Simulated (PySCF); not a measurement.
C4H12N2Se at 2 levels of theory: results, times and hardware

C4H12N2Se (SMILES CN(C)[Se]N(C)C) has 19 atoms, and is taken here as neutral and with spin multiplicity 1. An NMR calculation at the PBE0/pcSseg-1 level (203 basis functions) needed 68 s in PySCF, on 1 thread of an Arm Neoverse N1. Every run below took under five minutes.

Neighbour distances: N–Se 1.83 Å, C–N 1.44 Å, C–H 1.10 to 1.11 Å. NMR calculations, computed with PySCF 2.14.0 (with in-house routines). Settings: pcSseg-1 (203 functions); density fitting. Hardware for each run: 1 thread of an Arm Neoverse N1.

Method  Mean C shielding (ppm)  Mean H shielding (ppm)  HOMO–LUMO gap (eV)  Wall time  Notes
KT2     128.2                   27.92                   4.50                70 s
PBE0    131.7                   28.20                   6.78                68 s       also field gradients and fields on a grid

No cost ratio is given, since the runs differ in settings.

Each time is the wall time of a single run on a shared host, where other jobs can slow it. The results hold for the settings shown, and need not be converged.
